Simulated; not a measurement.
# What PBEsol and r²SCAN cost for BrCl

The system is a crystal of composition BrCl. A relaxation of cell and atoms at the r²SCAN+rVV10 level (2 atoms, 6×6×6 k mesh) needed 14 s, on 2 threads of an AMD EPYC 7R13 (Zen 3).

Starting cell: 2 atoms, space group F-43m, edges of 4.641 Å, angles of 60°, 35.34 Å³ per atom. Relaxation of cell and atoms, run with an electronic-structure code. Further output: fields on a grid. Settings: plane waves to 500 eV with PAW; a 6×6×6 k mesh; no spin polarisation. r²SCAN+rVV10 took 14 s on 2 threads of an AMD EPYC 7R13 (Zen 3). Result: relaxed volume 36.39 Å³/atom, no gap.

Starting cell: 2 atoms, space group F-43m, edges of 4.820 Å, angles of 60°, 39.59 Å³ per atom. Relaxation of cell and atoms, computed with an electronic-structure code. Settings: plane waves to 420 eV with PAW; a 6×6×6 k mesh; no spin polarisation. PBEsol took 2.8 s on 2 threads of an AMD EPYC 7R13 (Zen 3). Result: relaxed volume 35.34 Å³/atom, no gap.

The r²SCAN+rVV10 run was launched with `dft run input.yaml --threads 2 --pin off --max-ram 20275MiB --backend cpu --events-out ev --progress --plain --runs-dir out`.

Each time is the wall time of a single run on a host shared with other jobs, which makes it rough. The program was a development build of December 2026, and later builds may differ in speed. The results hold for the settings shown, and need not be converged.
